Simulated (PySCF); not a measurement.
# C4H5NO2: results and run times by method

C4H5NO2 (SMILES CC(=O)OCC#N) has 12 atoms, and is taken here as neutral and with spin multiplicity 1. An NMR calculation at the PBE0/pcSseg-1 level (144 basis functions) needed 27 s in PySCF, on 1 thread of an Arm Neoverse N1. Every run below took under a minute.

Neighbour distances: C–O 1.20 to 1.43 Å, C–N 1.14 Å, C–C 1.45 to 1.50 Å, C–H 1.09 to 1.10 Å. TDDFT calculation with polarisability and fields on a grid, run with PySCF 2.14.0 (with in-house routines). Settings: def2-SVPD (186 functions); density fitting. CAM-B3LYP (4 singlets; Tamm–Dancoff) took 40 s on 1 thread of an Arm Neoverse N1. Result: lowest singlet excitation 6.07 eV, HOMO–LUMO gap 10.94 eV.

The geometry is the same as above. NMR calculation with fields on a grid, computed with PySCF 2.14.0 (with in-house routines). Settings: pcSseg-1 (144 functions); density fitting. PBE0 took 27 s on 1 thread of an Arm Neoverse N1. Result: mean C shielding 95.7 ppm, mean H shielding 28.34 ppm, HOMO–LUMO gap 8.39 eV.

Each time is the wall time of a single run on a shared host, where other jobs can slow it. The results hold for the settings shown, and need not be converged.
